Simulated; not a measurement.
What LDA and CCSD(T) cost for C4H3F5O2

C4H3F5O2 (SMILES COC(=O)C(F)(F)C(F)(F)F) has 14 atoms, and is taken here as neutral and with spin multiplicity 1. A run at the CCSD(T)/def2-TZVPP level (383 basis functions) took 19 s, on one NVIDIA H100 GPU and 4 threads of an AMD EPYC 7R13 (Zen 3). Every run below took under a minute.

Neighbour distances: C–F 1.33 to 1.34 Å, C–O 1.19 to 1.43 Å, C–C 1.55 Å, C–H 1.09 Å. Single points, run with an electronic-structure code. Each one ran with one NVIDIA H100 GPU and 4 threads of an AMD EPYC 7R13 (Zen 3).

Method     Basis                       Energy (hartree)  Correlation energy (hartree)  HOMO–LUMO gap (eV)  Dipole (D)  Wall time  Notes
LDA        def2-TZVPP (383 functions)  −798.65387        –                             5.06                –           1.8 s
revPBE-D4  def2-TZVPP (383 functions)  −804.02012        –                             5.16                –           1.9 s
B97M-V     def2-TZVPP (383 functions)  −804.02841        –                             5.96                –           2.5 s
r²SCAN-D4  def2-TZVPP (383 functions)  −803.89625        –                             5.68                2.99        2.3 s      also forces
BHLYP-D4   def2-TZVPP (383 functions)  −803.90793        –                             10.89               –           2.0 s
HSE06-D4   def2-TZVPP (383 functions)  −803.41353        –                             7.16                –           2.2 s
PBE0-D4    def2-TZVPP (383 functions)  −803.44823        –                             7.96                –           2.0 s
PBE-QIDH   def2-TZVPP (383 functions)  −803.33164        –                             –                   –           4.0 s      11 frozen orbitals
MP2        def2-QZVPP (717 functions)  −803.05205        −2.52774                      –                   –           3.8 s      11 frozen orbitals
RPA@PBE    def2-TZVPP (383 functions)  −803.86326        −3.51626                      –                   –           4.2 s      11 frozen orbitals
CCSD(T)    def2-TZVPP (383 functions)  −802.91896        −2.42907                      –                   –           19 s       11 frozen orbitals

No ratio to LDA/def2-TZVPP is drawn for the higher levels, because of different settings or a GPU on a shared host.

The CCSD(T)/def2-TZVPP run was launched with:
    dft run in.yaml --threads 4 --pin off --events-out ev --progress --plain --max-ram 63488MiB --backend cuda --devices 0, --max-vram 37GiB

Each time is the wall time of a single run on a shared host, where other jobs can slow it. Other jobs may have used the GPU too. The times of the program are those of a development build of December 2026. Unless noted, its times include a search for a lower state from other starts. The results hold for the settings shown, and need not be converged.
